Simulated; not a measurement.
# Timings for C2H7InOSi: PBE, CCSD(T) and more

C2H7InOSi has 12 atoms, and is taken here as neutral and with spin multiplicity 1. A run at the CCSD(T)/def2-TZVPP level (283 basis functions) needed 10 s, on one NVIDIA H100 GPU and 2 threads of an AMD EPYC 7R13 (Zen 3). Every run below took under a minute.

Neighbour distances include: In–C 2.30 Å, Si–C 1.84 Å, C–O 1.20 Å, Si–H 1.49 to 1.50 Å. No bond of normal length joins CH5InSi and CH2O, which come within 2.39 Å. Single points, computed with an electronic-structure code. Settings: core potential. Each one ran with one NVIDIA H100 GPU and 2 threads of an AMD EPYC 7R13 (Zen 3).

| Method | Basis | Energy (hartree) | Correlation energy (hartree) | HOMO–LUMO gap (eV) | Dipole (D) | Wall time | Notes |
| --- | --- | --- | --- | --- | --- | --- | --- |
| PBE-D4 | def2-TZVPP (283 functions) | −634.99080 | – | 1.35 | 2.38 | 2.9 s | also forces |
| r²SCAN-D4 | def2-TZVPP (283 functions) | −635.27735 | – | 1.77 | 2.51 | 3.6 s | also forces |
| B3LYP-D4 | def2-TZVPP (283 functions) | −635.44165 | – | 2.98 | 2.50 | 4.3 s | also forces |
| PBE0-D4 | def2-TZVPP (283 functions) | −635.02374 | – | 3.42 | – | 3.3 s |  |
| ωB97X-V | def2-TZVPP (283 functions) | −635.20159 | – | 7.67 | – | 3.2 s |  |
| B2PLYP | def2-TZVPP (283 functions) | −634.86428 | – | – | – | 2.9 s | 12 frozen orbitals |
| MP2 | def2-QZVPP (533 functions) | −634.10366 | −1.21911 | – | – | 5.5 s | 12 frozen orbitals |
| CCSD(T) | def2-TZVPP (283 functions) | −633.92310 | −1.05591 | – | – | 10 s | 12 frozen orbitals |

No ratio to PBE-D4/def2-TZVPP is drawn for the higher levels, because of different settings or a GPU on a shared host.

The CCSD(T)/def2-TZVPP run was launched with `dft run in.yaml --threads 2 --pin off --events-out ev --progress --plain --max-ram 22528MiB --backend cuda --devices 0, --max-vram 18GiB`.

Times are wall-clock times, each measured once on a host shared with other jobs, which makes it rough. Other jobs may have used the GPU too. The program was a development build of December 2026, and later builds may differ in speed. Unless noted, its times include a search for a lower state from other starts. The results hold for the settings shown, and need not be converged.
